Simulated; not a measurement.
ThTi2O6: results and run times by method

The system is a crystal of composition ThTi2O6. A run at the r²SCAN level (18 atoms, 4×4×5 k mesh) took 92 s, on 1 thread of an Intel Xeon Platinum 8559C (Emerald Rapids). Every run below took under five minutes.

Cell: 18 atoms, space group C2/c, edges of 6.893, 6.893 and 5.192 Å, angles of 109.6°, 109.6° and 76.9°, 12.07 Å³ per atom. Single points with forces, stress, populations and field gradients, run with an electronic-structure code. Settings: a 4×4×5 k mesh; no spin polarisation. Hardware for each run: 1 thread of an Intel Xeon Platinum 8559C (Emerald Rapids).

Method  Basis        Gap (eV)  Pressure (GPa)  Largest force (eV/Å)  Wall time  Notes
PBEsol  PAW, 420 eV  3.21      −2.2            0.157                 39 s
r²SCAN  PAW, 500 eV  3.63      0.7             0.249                 92 s       also fields on a grid

No ratio is drawn from the two times, since the runs differ in settings.

The r²SCAN run was launched with:
    dft run input.yaml --threads 1 --pin off --max-ram 3072MiB --backend cpu --events-out ev --progress --plain --runs-dir out

Each time is the wall time of a single run on a host shared with other jobs, which makes it rough. The times of the program are those of a development build of December 2026. Gaps are read on the k mesh, which can miss the band edges. The results hold for the settings shown, and need not be converged.
